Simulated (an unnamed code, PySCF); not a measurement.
How long does CCSD(T) take for C3H4N2?

C3H4N2 (SMILES CC(=N)C#N) has 9 atoms, and is taken here as neutral and with spin multiplicity 1. A run at the CCSD(T)/def2-TZVPP level (211 basis functions) finished in 76 s in the unnamed code, on 2 threads of an AMD EPYC 7B13 (Zen 3).

Neighbour distances: C–N 1.15 to 1.27 Å, C–C 1.45 to 1.50 Å, N–H 1.02 Å, C–H 1.09 Å. Single points, computed with the unnamed code. Each run used 2 threads of an AMD EPYC 7B13 (Zen 3).

Method     Basis                       Energy (hartree)  Correlation energy (hartree)  HOMO–LUMO gap (eV)  Dipole (D)  Wall time  Notes
BLYP-D4    def2-TZVPP (211 functions)  −226.22405        –                             4.23                –           1.7 s
revPBE-D4  def2-TZVPP (211 functions)  −226.23949        –                             4.23                –           1.9 s
B97M-V     def2-TZVPP (211 functions)  −226.26524        –                             5.04                –           7.5 s
r²SCAN-D4  def2-TZVPP (211 functions)  −226.14752        –                             4.69                4.73        4.0 s      also forces
BHLYP-D4   def2-TZVPP (211 functions)  −226.14668        –                             9.62                –           2.5 s
HSE06-D4   def2-TZVPP (211 functions)  −225.99919        –                             6.06                –           2.8 s
PBE0-D4    def2-TZVPP (211 functions)  −226.01158        –                             6.86                –           2.4 s
PBE-QIDH   def2-TZVPP (211 functions)  −225.96984        –                             –                   –           5.5 s      5 frozen orbitals
MP2        def2-QZVPP (405 functions)  −225.81930        −0.92046                      –                   –           20 s       5 frozen orbitals
RPA@PBE    def2-TZVPP (211 functions)  −226.20236        −1.36188                      –                   –           4.4 s      5 frozen orbitals
CCSD(T)    def2-TZVPP (211 functions)  −225.81610        −0.92681                      –                   –           76 s       5 frozen orbitals

On like hardware and at like settings, PBE-QIDH/def2-TZVPP took about 3.2 times as long as BLYP-D4/def2-TZVPP, RPA@PBE/def2-TZVPP about 2.6 times and CCSD(T)/def2-TZVPP about 44 times. No ratio to BLYP-D4/def2-TZVPP is drawn for r²SCAN-D4/def2-TZVPP or MP2/def2-QZVPP, since the runs differ in settings.

Another geometry was used too. Neighbour distances: C–N 1.15 to 1.26 Å, C–C 1.44 to 1.49 Å, N–H 1.02 Å, C–H 1.09 Å. TDDFT calculations with polarisability, computed with PySCF 2.14.0 (with in-house routines). Settings: def2-SVPD (132 functions); density fitting. Each one ran with 1 thread of an Arm Neoverse V2.

Method     Lowest singlet excitation (eV)  HOMO–LUMO gap (eV)  Notes
B97-D      4.40                            4.07                6 singlets and 5 triplets
CAM-B3LYP  4.88                            9.26                1 singlet; Tamm–Dancoff; continuum solvent, chloroform

The CCSD(T)/def2-TZVPP run was launched with:
    dft run in.yaml --threads 2 --pin off --events-out ev --progress --plain --max-ram 4352MiB

Each time is the wall time of a single run on a shared host, where other jobs can slow it. The times of the unnamed code are those of a development build of December 2026. Unless noted, its times include a search for a lower state from other starts. The results hold for the settings shown, and need not be converged.
